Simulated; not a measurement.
# The cost of calculations on C2H6AlB

C2H6AlB (SMILES [AlH2][B]1CC1) has 10 atoms, and is taken here as neutral and with spin multiplicity 1. A run at the CCSD(T)/def2-TZVPP level (219 basis functions) took 73 s, on 2 threads of an Arm Neoverse V1. Every run below took under five minutes.

Neighbour distances include: Al–B 2.07 Å, C–C 1.51 Å, B–C 1.55 Å, Al–H 1.59 Å. Single points, run with an electronic-structure code. Hardware for each run: 2 threads of an Arm Neoverse V1.

| Method | Basis | Energy (hartree) | Correlation energy (hartree) | HOMO–LUMO gap (eV) | Dipole (D) | Wall time | Notes |
| --- | --- | --- | --- | --- | --- | --- | --- |
| LDA | def2-TZVPP (219 functions) | −344.95658 | – | 3.29 | – | 1.5 s |  |
| BLYP-D4 | def2-TZVPP (219 functions) | −347.01783 | – | 3.44 | – | 3.0 s |  |
| B97M-V | def2-TZVPP (219 functions) | −347.02855 | – | 3.96 | – | 12 s |  |
| r²SCAN-D4 | def2-TZVPP (219 functions) | −346.96662 | – | 3.88 | 1.06 | 6.5 s | also forces |
| CAM-B3LYP-D4 | def2-TZVPP (219 functions) | −347.00493 | – | 8.02 | – | 4.0 s |  |
| HSE06-D4 | def2-TZVPP (219 functions) | −346.80263 | – | 4.74 | – | 3.8 s |  |
| PBE0-D4 | def2-TZVPP (219 functions) | −346.81632 | – | 5.52 | – | 3.6 s |  |
| B2PLYP | def2-TZVPP (219 functions) | −346.83805 | – | – | – | 6.5 s | 8 frozen orbitals |
| MP2 | def2-QZVPP (421 functions) | −346.34841 | −0.54145 | – | – | 26 s | 8 frozen orbitals |
| RPA@PBE | def2-TZVPP (219 functions) | −346.66485 | −0.91101 | – | – | 6.5 s | 8 frozen orbitals |
| CCSD(T) | def2-TZVPP (219 functions) | −346.37210 | −0.57676 | – | – | 73 s | 8 frozen orbitals |

On like hardware and at like settings, B2PLYP/def2-TZVPP took about 4.3 times as long as LDA/def2-TZVPP, RPA@PBE/def2-TZVPP about 4.3 times and CCSD(T)/def2-TZVPP about 49 times. No ratio to LDA/def2-TZVPP is drawn for r²SCAN-D4/def2-TZVPP or MP2/def2-QZVPP, since the runs differ in settings.

The CCSD(T)/def2-TZVPP run was launched with `dft run in.yaml --threads 2 --pin off --events-out ev --progress --plain --max-ram 4352MiB`.

Times are wall-clock times, each measured once on a shared host, where other jobs can slow it. The times of the program are those of a development build of December 2026. Unless noted, its times include a search for a lower state from other starts. The results hold for the settings shown, and need not be converged.
